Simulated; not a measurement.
What PBE and HSE06 cost for Sn7O15Cl

The system is a supercell of composition Sn7O15Cl. A run at the HSE06 level (23 atoms, 1×1×1 shifted k mesh) needed 39 s, on 8 threads of an Intel Xeon Platinum 8559C (Emerald Rapids), building on an earlier run. Every run below took under a minute.

Cell: 23 atoms, edges of 6.827, 6.827 and 6.476 Å, angles of 90°, 13.12 Å³ per atom. Single points with forces, run with an electronic-structure code. Settings: a 1×1×1 shifted k mesh; spin-polarised; total moment held. Hardware for each run: 8 threads of an Intel Xeon Platinum 8559C (Emerald Rapids).

Method  Basis                         Gap (eV)  Largest force (eV/Å)  Net moment (μB)  Wall time  Notes
PBE     PAW (an earlier set), 550 eV  0.41      0.025                 1.00             4.4 s
r²SCAN  PAW (an earlier set), 500 eV  0.81      0.724                 1.00             5.9 s
HSE06   PAW (an earlier set), 420 eV  1.91      1.401                 1.00             39 s       started from an earlier run; also populations, field gradients and analysis of states

No ratio to PBE is drawn for r²SCAN or HSE06, since the runs differ in settings.

The HSE06 run was launched with:
    dft run input.yaml --threads 8 --pin off --max-ram 19783MiB --backend cpu --events-out ev --progress --plain --runs-dir out

Times are wall-clock times, each measured once on a host shared with other jobs, which makes it rough. The program was a development build of December 2026, and later builds may differ in speed. With spin, its times can include a search for a lower state. Gaps lie between the cell's highest filled and lowest empty level on the k mesh. The 1×1×1 mesh is coarse, and a denser one would cost more. Results belong to these settings; their convergence is not shown here.
